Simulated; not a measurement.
What PBE and B2PLYP cost for CoF

CoF has 2 atoms, and is taken here as neutral and with spin multiplicity 3, which need not be its ground state. A run at the B2PLYP/def2-QZVPP level (157 basis functions) needed 8.0 s, on one NVIDIA H100 GPU and 2 threads of an AMD EPYC 7R13 (Zen 3).

Neighbour distances: Co–F 1.78 Å. Single points, run with an electronic-structure code.

Method   Basis                       Energy (hartree)  Correlation energy (hartree)  Wall time  Hardware                                            Notes
PBE      def2-SVP (45 functions)     −1481.97993       –                             13 s       1 thread, Arm Neoverse V2                           unrestricted
r²SCAN   def2-SVP (45 functions)     −1482.26149       –                             29 s       1 thread, Arm Neoverse V2                           unrestricted
HF       def2-SVP (45 functions)     −1480.58213       –                             2.6 s      1 thread, Arm Neoverse V2                           unrestricted
B3LYP    def2-SVP (45 functions)     −1482.35833       –                             12 s       1 thread, Arm Neoverse V2                           unrestricted
HSE06    def2-SVP (45 functions)     −1481.98271       –                             15 s       1 thread, Arm Neoverse V2                           unrestricted
PBE0     def2-SVP (45 functions)     −1481.99166       –                             13 s       1 thread, Arm Neoverse V2                           unrestricted
B2PLYP   def2-SVP (45 functions)     −1481.93211       –                             17 s       1 thread, Arm Neoverse V2                           10 frozen orbitals; unrestricted
B2PLYP   def2-QZVPP (157 functions)  −1482.36449       –                             8.0 s      1 × NVIDIA H100 + 2 threads, AMD EPYC 7R13 (Zen 3)  10 frozen orbitals; unrestricted
MP2      def2-SVP (45 functions)     −1481.03331       −0.53812                      7.5 s      1 thread, Arm Neoverse V2                           no frozen orbitals; restricted open-shell; also forces
RPA@PBE  def2-SVP (45 functions)     −1481.07182       −0.59898                      15 s       1 thread, Arm Neoverse V2                           10 frozen orbitals; unrestricted

No ratio to PBE/def2-SVP is drawn for the higher levels, because of different hardware or settings or searches for a lower state. ⟨S²⟩ of the unrestricted determinant reaches 2.98, against 2.00 for a pure spin state.

The B2PLYP/def2-QZVPP run was launched with:
    dft run in.yaml --threads 2 --pin off --events-out ev --progress --plain --max-ram 24576MiB --backend cuda --devices 0, --max-vram 18GiB

Each time is the wall time of a single run on a host shared with other jobs, which makes it rough. Other jobs may have used the GPU too. The program was a development build of December 2026, and later builds may differ in speed. Unless noted, its times include a search for a lower state from other starts. Results belong to these settings; their convergence is not shown here.
